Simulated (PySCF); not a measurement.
The cost of calculations on C4H9F3N2

C4H9F3N2 (SMILES CNN(C)CC(F)(F)F) has 18 atoms, and is taken here as neutral and with spin multiplicity 1. An NMR calculation at the PBE0/pcSseg-1 level (198 basis functions) needed 58 s in PySCF, on 1 thread of an Arm Neoverse N1. Every run below took under a minute.

Neighbour distances include: C–F 1.33 to 1.34 Å, N–N 1.39 Å, C–N 1.44 Å, C–C 1.51 Å. NMR calculations, computed with PySCF 2.14.0 (with in-house routines). Settings: pcSseg-1 (198 functions); density fitting. Hardware for each run: 1 thread of an Arm Neoverse N1.

Method  Mean C shielding (ppm)  Mean H shielding (ppm)  HOMO–LUMO gap (eV)  Wall time  Notes
B97-2   116.2                   28.92                   7.87                55 s
PBE0    116.5                   28.65                   8.33                58 s       continuum solvent, dimethylsulfoxide

No ratio is drawn from the two times, since the runs differ in settings.

Times are wall-clock times, each measured once on a host shared with other jobs, which makes it rough. Results belong to these settings; their convergence is not shown here.
